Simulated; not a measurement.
# What PBE and PBE0 cost for CoH6O3F3

CoH6O3F3 has 13 atoms, and is taken here as neutral and with spin multiplicity 5, which need not be its ground state. A run at the PBE0-D4/def2-TZVPD level (342 basis functions) needed 62 s, on 4 threads of an Intel Xeon Platinum 8488C (Sapphire Rapids).

Neighbour distances: Co–F 1.90 to 1.91 Å, Co–O 2.26 to 2.35 Å, O–H 0.97 to 0.98 Å. No bond of normal length joins CoH4O2F3 and H2O, which come within 1.91 Å. Single points, run with an electronic-structure code. Settings: def2-TZVPD (342 functions); unrestricted; no search from other starts. Hardware for each run: 4 threads of an Intel Xeon Platinum 8488C (Sapphire Rapids).
- PBE-D4 (started from an earlier run): 23 s; energy −1911.18363 hartree
- r²SCAN-D4 (started from an earlier run): 42 s; energy −1911.68872 hartree
- PBE0-D4: 62 s; energy −1911.14909 hartree

No ratio to PBE-D4 is drawn for r²SCAN-D4 or PBE0-D4, because of different settings or a start from an earlier run.

The PBE0-D4 run was launched with `dft run in.yaml --threads 4 --pin off --events-out ev --progress --plain --max-ram 8704MiB`.

Times are wall-clock times, each measured once on a host shared with other jobs, which makes it rough. The program was a development build of December 2026, and later builds may differ in speed. The results hold for the settings shown, and need not be converged.
